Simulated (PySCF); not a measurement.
# What B97-D and PBE0 cost for C4H6F3NO2

C4H6F3NO2 (SMILES COC(C(N)=O)C(F)(F)F) has 16 atoms, and is taken here as neutral and with spin multiplicity 1. An NMR calculation at the PBE0/pcSseg-1 level (200 basis functions) needed 74 s in PySCF, on 1 thread of an AMD EPYC. Every run below took under five minutes.

Neighbour distances include: C–F 1.34 Å, C–O 1.20 to 1.41 Å, C–N 1.34 Å, C–C 1.53 to 1.55 Å. NMR calculations, run with PySCF 2.14.0 (with in-house routines). Settings: density fitting.
- B97-D (6-31++G**, 216 functions; also field gradients and a triplet excitation): 53 s on 1 thread of an Arm Neoverse V2; mean C shielding 88.3 ppm, mean H shielding 27.61 ppm, HOMO–LUMO gap 4.94 eV
- BP86 (pcSseg-1, 200 functions; also fields on a grid): 42 s on 1 thread of an Arm Neoverse V2; mean C shielding 69.0 ppm, mean H shielding 27.46 ppm, HOMO–LUMO gap 4.95 eV
- PBE0 (pcSseg-1, 200 functions): 74 s on 1 thread of an AMD EPYC; mean C shielding 75.5 ppm, mean H shielding 27.47 ppm, HOMO–LUMO gap 7.67 eV

No ratio to B97-D/6-31++G** is drawn for PBE0/pcSseg-1, since the runs differ in hardware and settings.

Times are wall-clock times, each measured once on a shared host, where other jobs can slow it. Results belong to these settings; their convergence is not shown here.
